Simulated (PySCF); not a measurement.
# C2H3BO2 at 6 levels of theory: results, times and hardware

C2H3BO2 (SMILES C#CB(O)O) has 8 atoms, and is taken here as neutral and with spin multiplicity 1. An NMR calculation at the B3LYP/pcSseg-2 level (222 basis functions) needed 16 s in PySCF, on 1 thread of an Arm Neoverse V1. Every run below took under five minutes.

Neighbour distances include: B–O 1.36 Å, C–C 1.22 Å, B–C 1.54 Å, O–H 0.96 Å. NMR calculations, run with PySCF 2.14.0 (with in-house routines). Settings: pcSseg-2 (222 functions); density fitting. Hardware for each run: 1 thread of an Arm Neoverse V1.
- KT2: 23 s; mean C shielding 100.2 ppm, mean H shielding 28.63 ppm, HOMO–LUMO gap 5.40 eV
- PBE: 22 s; mean C shielding 89.5 ppm, mean H shielding 28.64 ppm, HOMO–LUMO gap 5.40 eV
- B3LYP: 16 s; mean C shielding 89.2 ppm, mean H shielding 28.85 ppm, HOMO–LUMO gap 7.12 eV
- LC-ωPBE: 24 s; mean C shielding 90.2 ppm, mean H shielding 28.65 ppm, HOMO–LUMO gap 12.64 eV
- PBE0: 14 s; mean C shielding 91.8 ppm, mean H shielding 28.67 ppm, HOMO–LUMO gap 7.61 eV

At the same numerical settings on the same kind of machine, B3LYP took about 0.72 times as long as PBE. A ratio under one can come from fewer iterations or a quieter host. No ratio to PBE is drawn for LC-ωPBE or PBE0, because of possibly different loads on the hosts.

Another geometry was used too. Neighbour distances include: B–O 1.36 Å, C–C 1.20 Å, B–C 1.53 Å, O–H 0.96 Å. Single point, computed with PySCF 2.14.0. Settings: ANO-RCC-VDZP (85 functions); sfX2C. G₀W₀@BLYP took 95 s on 1 thread of an Arm Neoverse V2. Result: HOMO–LUMO gap 11.23 eV.

The GW gap is that between quasiparticle levels.

The G₀W₀@BLYP/ANO-RCC-VDZP run was launched with `OMP_NUM_THREADS=1 python run.py`.

Times are wall-clock times, each measured once on a shared host, where other jobs can slow it. Results belong to these settings; their convergence is not shown here.
